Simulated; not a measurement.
# C3H9N6Ru: results and run times by method

C3H9N6Ru has 19 atoms, and is taken here as neutral and with spin multiplicity 4, which need not be its ground state. A run at the MP2/def2-SVP level (202 basis functions) took 14 s, on 4 threads of an Arm Neoverse V1, building on an earlier run.

Neighbour distances include: Ru–N 1.95 to 2.58 Å, Ru–C 2.52 to 2.69 Å, C–N 1.28 to 1.35 Å, N–H 1.01 to 1.02 Å. Single points, run with an electronic-structure code. Settings: unrestricted; no search from other starts. Each one ran with 4 threads of an Arm Neoverse V1.

| Method | Basis | Energy (hartree) | Correlation energy (hartree) | Wall time | Notes |
| --- | --- | --- | --- | --- | --- |
| PBE-D4 | def2-TZVP (373 functions) | −542.85998 | – | 14 s | core potential; started from an earlier run |
| r²SCAN-D4 | def2-TZVP (373 functions) | −543.14371 | – | 27 s | core potential; started from an earlier run |
| HF | STO-3G (81 functions) | −4837.67153 | – | 3.9 s |  |
| BHLYP-D4 | def2-TZVP (373 functions) | −542.94661 | – | 2.3 min | core potential; started from an earlier run |
| HSE06-D4 | def2-TZVP (373 functions) | −542.79043 | – | 52 s | core potential; started from an earlier run |
| PBE0-D4 | def2-TZVP (373 functions) | −542.81490 | – | 1.9 min | core potential; started from an earlier run |
| MP2 | def2-SVP (202 functions) | −541.03344 | −1.73912 | 14 s | 9 frozen orbitals; core potential; started from an earlier run |

No ratio to PBE-D4/def2-TZVP is drawn for the higher levels, because of different settings or a start from an earlier run. ⟨S²⟩ of the unrestricted determinant reaches 3.97, against 3.75 for a pure spin state.

The MP2/def2-SVP run was launched with `dft run in.yaml --threads 4 --pin off --events-out ev --progress --plain --max-ram 6963MiB`.

Each time is the wall time of a single run on a shared host, where other jobs can slow it. The times of the program are those of a development build of December 2026. The results hold for the settings shown, and need not be converged.
